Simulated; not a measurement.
# The cost of calculations on CGaOP

CGaOP (SMILES o1[c-]2[p]1[Ga+]2) has 4 atoms, and is taken here as neutral and with spin multiplicity 1. A run at the r²SCAN-D4/def2-SVP level (78 basis functions) took 2.3 s, on 1 thread of an Arm Neoverse V1. Every run below took under ten seconds.

Neighbour distances include: Ga–P 2.73 Å, Ga–C 2.13 Å, P–O 1.83 Å, C–P 1.72 Å. Single points, run with an electronic-structure code. Each one ran with 1 thread of an Arm Neoverse V1.

| Method | Basis | Energy (hartree) | Wall time | Notes |
| --- | --- | --- | --- | --- |
| r²SCAN-D4 | def2-SVP (78 functions) | −2378.90357 | 2.3 s | no search from other starts |
| HF | STO-3G (37 functions) | −2348.82383 | 1.4 s |  |

No cost ratio is given, since the runs differ in settings.

The r²SCAN-D4/def2-SVP run was launched with `dft run input.yaml --threads 1 --pin off --max-ram 2610MiB --events-out events.jsonl --progress --plain --runs-dir runs`.

Each time is the wall time of a single run on a host shared with other jobs, which makes it rough. The program was a development build of December 2026, and later builds may differ in speed. Unless noted, its times include a search for a lower state from other starts. Results belong to these settings; their convergence is not shown here.
